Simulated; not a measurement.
# YCo5: results and run times by method

The system is a crystal of composition YCo5. A relaxation of cell and atoms at the r²SCAN level (6 atoms, 9×9×10 k mesh) finished in 3.1 min, on 8 threads of an Arm Neoverse V2.

Starting cell: 6 atoms, space group P6/mmm, edges of 4.942, 4.942 and 3.976 Å, angles of 90°, 90° and 120°, 14.02 Å³ per atom. Relaxations of cell and atoms, computed with an electronic-structure code. Further output: populations. Settings: spin-polarised.

| Method | Basis | k mesh | Relaxed volume (Å³/atom) | Gap (eV) | Net moment (μB) | Wall time | Hardware | Notes |
| --- | --- | --- | --- | --- | --- | --- | --- | --- |
| LDA | PAW, 420 eV | 10×10×10 | 12.67 | none | 6.58 | 5.8 min | 2 threads, Intel Xeon Platinum 8259CL (Cascade Lake) |  |
| PBE | PAW, 420 eV | 10×10×10 | 13.79 | none | 7.11 | 3.8 min | 2 threads, Intel Xeon Platinum 8259CL (Cascade Lake) |  |
| r²SCAN | PAW, 500 eV | 9×9×10 | 13.77 | none | 7.97 | 3.1 min | 8 threads, Arm Neoverse V2 | also fields on a grid |
| r²SCAN | PAW, 500 eV | 12×12×10 | 13.77 | none | 7.97 | 17 min | 2 threads, Arm Neoverse V2 |  |

No ratio to PBE is drawn for r²SCAN (9×9×10 mesh) or r²SCAN (12×12×10 mesh), since the runs differ in hardware and settings.

The r²SCAN (9×9×10 mesh) run was launched with `dft run input.yaml --threads 8 --pin off --max-ram 20480MiB --backend cpu --events-out ev --progress --plain --runs-dir out`.

Each time is the wall time of a single run on a shared host, where other jobs can slow it. The program was a development build of December 2026, and later builds may differ in speed. With spin, its times can include a search for a lower state. Some runs may not have reached the lowest state. Results belong to these settings; their convergence is not shown here.
